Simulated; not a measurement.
# Timings for C26H26O4Si2: PBE and PBE0

C26H26O4Si2 has 58 atoms, and is taken here with a charge of +1 and with spin multiplicity 2. A run at the PBE0-D4/def2-TZVP level (1160 basis functions) needed 34 s, on one NVIDIA H100 GPU and 2 threads of an AMD EPYC 7R13 (Zen 3).

Neighbour distances: Si–C 1.85 to 1.89 Å, C–O 1.36 to 1.38 Å, C–C 1.24 to 1.43 Å, C–H 1.09 to 1.11 Å. Single points, computed with an electronic-structure code. Settings: def2-TZVP (1160 functions); unrestricted; no search from other starts; density fitting. Each run used one NVIDIA H100 GPU and 2 threads of an AMD EPYC 7R13 (Zen 3).
- PBE-D4 (started from an earlier run): 16 s; energy −1884.68860 hartree
- PBE0-D4: 34 s; energy −1884.79739 hartree

No cost ratio is given, since the runs differ in settings.

The PBE0-D4 run was launched with `dft run in.yaml --threads 2 --pin off --events-out ev --progress --plain --max-ram 32768MiB --backend cuda --devices 0, --max-vram 18GiB`.

Each time is the wall time of a single run on a host shared with other jobs, which makes it rough. Other jobs may have used the GPU too. The times of the program are those of a development build of December 2026. The results hold for the settings shown, and need not be converged.
